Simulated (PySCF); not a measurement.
# C5H4F4: results and run times by method

C5H4F4 (SMILES FC(F)(F)C1(F)C2CC21) has 13 atoms, and is taken here as neutral and with spin multiplicity 1. An NMR calculation at the PBE0/pcSseg-1 level (173 basis functions) took 56 s in PySCF, on 1 thread of an Intel Xeon at 2.5 GHz. Every run below took under a minute.

Neighbour distances: C–F 1.34 to 1.37 Å, C–C 1.49 to 1.52 Å, C–H 1.07 to 1.08 Å. NMR calculations, run with PySCF 2.14.0 (with in-house routines). Settings: density fitting.
- B97-D (pcSseg-1, 173 functions): 28 s on 1 thread of an Arm Neoverse V1; mean C shielding 124.5 ppm, mean H shielding 29.76 ppm, HOMO–LUMO gap 7.62 eV
- B3LYP (6-31G, 89 functions; continuum solvent, benzene; also field gradients): 9.5 s on 1 thread of an Arm Neoverse V1; mean C shielding 141.7 ppm, mean H shielding 30.88 ppm, HOMO–LUMO gap 9.59 eV
- PBE0 (pcSseg-1, 173 functions): 56 s on 1 thread of an Intel Xeon at 2.5 GHz; mean C shielding 130.4 ppm, mean H shielding 29.56 ppm, HOMO–LUMO gap 9.95 eV

No ratio to B97-D/pcSseg-1 is drawn for B3LYP/6-31G or PBE0/pcSseg-1, since the runs differ in hardware or settings.

Each time is the wall time of a single run on a shared host, where other jobs can slow it. Results belong to these settings; their convergence is not shown here.
